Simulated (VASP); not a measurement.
# How long does r²SCAN take for PaB?

The system is a crystal of composition PaB. A run at the r²SCAN level (2 atoms, 12×12×12 k mesh) needed 10 min in VASP, with 1 MPI rank on an AMD EPYC (Zen 5).

Cell: 2 atoms, space group Fm-3m, edges of 3.694 Å, angles of 60°, 17.82 Å³ per atom. Single points with populations, computed with VASP 6.6.1. Settings: spin-polarised. Each run used 1 MPI rank on an AMD EPYC (Zen 5).
- PBE (plane waves to 500 eV with PAW (B, Pa); 6×6×6 mesh): 20 s; no gap, pressure 0.0 GPa
- r²SCAN (plane waves to 800 eV with PAW (B, Pa); 12×12×12 mesh): 10 min; no gap, pressure 1.9 GPa

No cost ratio is given, since the runs differ in settings. The time of r²SCAN includes a first step with PBE, which took 2.2 min.

Each step of the r²SCAN run was launched with `mpirun -np 1 vasp_std > vasp.out`.

Each time is the wall time of a single run on a host shared with other jobs, which makes it rough. The results hold for the settings shown, and need not be converged.
